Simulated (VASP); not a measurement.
# How long does r²SCAN take for Al2H?

The system is a crystal of composition Al2H. A run at the r²SCAN level (9 atoms, 7×7×4 k mesh) took 2.4 min in VASP, with 1 MPI rank on an Intel Xeon Platinum 8559C (Emerald Rapids).

Cell: 9 atoms, space group P6_422, edges of 4.331, 4.331 and 6.033 Å, angles of 90°, 90° and 120°, 10.89 Å³ per atom. Single point with forces, stress, populations and fields on a grid, run with VASP 6.6.1. Settings: plane waves to 520 eV with PAW (Al, H); a 6×6×4 k mesh; spin-polarised. PBE took 2.0 min with 1 MPI rank on an Intel Xeon (Emerald Rapids). Result: no gap, pressure 25.5 GPa, largest force 1.722 eV/Å.

The forces show that the atoms are well away from equilibrium.

Another cell: 9 atoms, space group P6_422, edges of 4.362, 4.362 and 6.076 Å, angles of 90°, 90° and 120°, 11.13 Å³ per atom. Single point with forces, stress and fields on a grid, computed with VASP 6.6.1. Settings: plane waves to 520 eV with PAW (Al, H); a 7×7×4 k mesh; no spin polarisation. r²SCAN took 2.4 min with 1 MPI rank on an Intel Xeon Platinum 8559C (Emerald Rapids). Result: no gap, pressure 20.4 GPa, largest force 1.651 eV/Å.

The forces show that the atoms are well away from equilibrium. The time of r²SCAN includes a first step with PBE, which took 24 s.

Each step of the r²SCAN run was launched with `mpirun -np 1 vasp_std > vasp.out`.

Each time is the wall time of a single run on a host shared with other jobs, which makes it rough. Results belong to these settings; their convergence is not shown here.
